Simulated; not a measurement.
C5H12S: results and run times by method

C5H12S has 18 atoms, and is taken here with a charge of +1 and with spin multiplicity 2. A run at the CCSD(T)/def2-TZVPP level (365 basis functions) needed 97 s, on one NVIDIA H100 GPU and 2 threads of an AMD EPYC 7R13 (Zen 3).

Neighbour distances: C–S 1.81 Å, C–C 1.52 to 1.53 Å, S–H 1.34 Å, C–H 1.09 to 1.10 Å. Single points, run with an electronic-structure code. Settings: unrestricted. Each run used one NVIDIA H100 GPU and 2 threads of an AMD EPYC 7R13 (Zen 3).

Method     Basis                       Energy (hartree)  Correlation energy (hartree)  Wall time  Notes
PBE-D4     def2-TZVPP (365 functions)  −595.27345        –                             10 s
r²SCAN-D4  def2-TZVPP (365 functions)  −595.56570        –                             9.5 s
B3LYP-D4   def2-TZVPP (365 functions)  −595.76060        –                             8.5 s
PBE0-D4    def2-TZVPP (365 functions)  −595.33796        –                             8.5 s
ωB97M-V    def2-TZVPP (365 functions)  −595.56358        –                             9.0 s
B2PLYP     def2-TZVPP (365 functions)  −595.38634        –                             12 s       10 frozen orbitals
MP2        def2-QZVPP (715 functions)  −594.76236        −1.08956                      19 s       10 frozen orbitals
CCSD(T)    def2-TZVPP (365 functions)  −594.79704        −1.14485                      97 s       10 frozen orbitals

No ratio to PBE-D4/def2-TZVPP is drawn for the higher levels, because of different settings or searches for a lower state.

The CCSD(T)/def2-TZVPP run was launched with:
    dft run in.yaml --threads 2 --pin off --events-out ev --progress --plain --max-ram 32768MiB --backend cuda --devices 0, --max-vram 18GiB

Each time is the wall time of a single run on a shared host, where other jobs can slow it. Other jobs may have used the GPU too. The times of the program are those of a development build of December 2026. Unless noted, its times include a search for a lower state from other starts. The results hold for the settings shown, and need not be converged.
